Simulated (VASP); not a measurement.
# ReO3: results and run times by method

The system is a crystal of composition ReO3. A relaxation of cell and atoms at the r²SCAN level (4 atoms, 10×10×10 k mesh) took 6.1 min in VASP, with 1 MPI rank on an Intel Xeon 6975P-C (Granite Rapids). Every run below took under ten minutes.

Starting cell: 4 atoms, space group Pm-3m, edges of 3.734 Å, angles of 90°, 13.02 Å³ per atom. Relaxations of cell and atoms, run with VASP 6.6.1. Settings: plane waves to 600 eV with PAW (O, Re); a 10×10×10 k mesh; no spin polarisation.

| Method | Relaxed volume (Å³/atom) | Gap (eV) | Wall time | Hardware |
| --- | --- | --- | --- | --- |
| PBE | 13.65 | none | 2.0 min | 1 MPI rank, Intel Xeon Platinum 8488C (Sapphire Rapids) |
| RPBE | 13.85 | none | 62 s | 1 MPI rank, Intel Xeon 6975P-C (Granite Rapids) |
| r²SCAN | 13.34 | none | 6.1 min | 1 MPI rank, Intel Xeon 6975P-C (Granite Rapids) |

No ratio to PBE is drawn for r²SCAN, since the runs differ in hardware. The cell relaxes to 13.34 Å³ per atom with r²SCAN, against 13.65 with PBE.

The r²SCAN run was launched with `mpirun -np 1 vasp_std > vasp.out`.

Times are wall-clock times, each measured once on a host shared with other jobs, which makes it rough. Results belong to these settings; their convergence is not shown here.
